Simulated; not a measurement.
# How long does r²SCAN take for KLiZn3O4?

The system is a crystal of composition KLiZn3O4. A run at the r²SCAN level (9 atoms, 8×8×8 k mesh) finished in 2.7 min, on 2 threads of an Arm Neoverse V1.

Cell: 9 atoms, space group Cm, edges of 3.364, 6.097 and 6.147 Å, angles of 85.1°, 74.1° and 74°, 12.95 Å³ per atom. Single points with forces, stress, Bader charges and fields on a grid, run with an electronic-structure code. Settings: plane waves to 500 eV with PAW; an 8×8×8 k mesh; no spin polarisation. Each one ran with 2 threads of an Arm Neoverse V1.

| Method | Gap (eV) | Pressure (GPa) | Largest force (eV/Å) | Wall time |
| --- | --- | --- | --- | --- |
| PBEsol | 1.44 | −5.4 | 0.265 | 2.1 min |
| r²SCAN | 1.99 | −5.3 | 0.280 | 2.7 min |

No ratio is drawn from the two times, since the runs differ in settings. From PBEsol to r²SCAN the gap goes from 1.44 to 1.99 eV.

The r²SCAN run was launched with `dft run input.yaml --threads 2 --pin off --max-ram 4096MiB --backend cpu --events-out ev --progress --plain --runs-dir out`.

Each time is the wall time of a single run on a shared host, where other jobs can slow it. The program was a development build of December 2026, and later builds may differ in speed. Gaps are read on the k mesh, which can miss the band edges. The results hold for the settings shown, and need not be converged.
